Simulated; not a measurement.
# Timings for Rb3: PBE, CCSD(T) and more

Rb3 has 3 atoms, and is taken here with a charge of +1 and with spin multiplicity 3, which need not be its ground state. A run at the CCSD(T)/def2-TZVPP level (120 basis functions) took 11 s, on 4 threads of an Arm Neoverse V2, building on an earlier run. Every run below took under a minute.

Neighbour distances: Rb–Rb 5.12 Å. Single points, computed with an electronic-structure code. Settings: unrestricted; no search from other starts; core potential; started from an earlier run. Each one ran with 4 threads of an Arm Neoverse V2.

| Method | Basis | Energy (hartree) | Correlation energy (hartree) | Wall time | Notes |
| --- | --- | --- | --- | --- | --- |
| PBE | def2-TZVP (99 functions) | −72.13528 | – | 1.8 s |  |
| r²SCAN | def2-TZVP (99 functions) | −72.18122 | – | 3.7 s |  |
| HF | def2-TZVP (99 functions) | −71.30806 | – | 0.45 s |  |
| B3LYP | def2-TZVP (99 functions) | −72.17812 | – | 2.2 s |  |
| HSE06 | def2-TZVP (99 functions) | −72.13209 | – | 1.9 s |  |
| ωB97M-V | def2-TZVP (99 functions) | −71.94936 | – | 9.0 s |  |
| B2PLYP | def2-TZVP (99 functions) | −71.88835 | – | 2.2 s | no frozen orbitals |
| MP2 | def2-TZVP (99 functions) | −71.50509 | −0.19702 | 0.45 s | no frozen orbitals |
| RPA@PBE | def2-TZVP (99 functions) | −71.64076 | −0.34234 | 2.4 s | no frozen orbitals |
| CCSD(T) | def2-TZVPP (120 functions) | −71.62161 | −0.31353 | 11 s | no frozen orbitals |

No ratio to PBE/def2-TZVP is drawn for the higher levels, because of different settings or a start from an earlier run.

The CCSD(T)/def2-TZVPP run was launched with `dft run in.yaml --threads 4 --pin off --events-out ev --progress --plain --max-ram 3916MiB`.

Each time is the wall time of a single run on a host shared with other jobs, which makes it rough. The program was a development build of December 2026, and later builds may differ in speed. The results hold for the settings shown, and need not be converged.
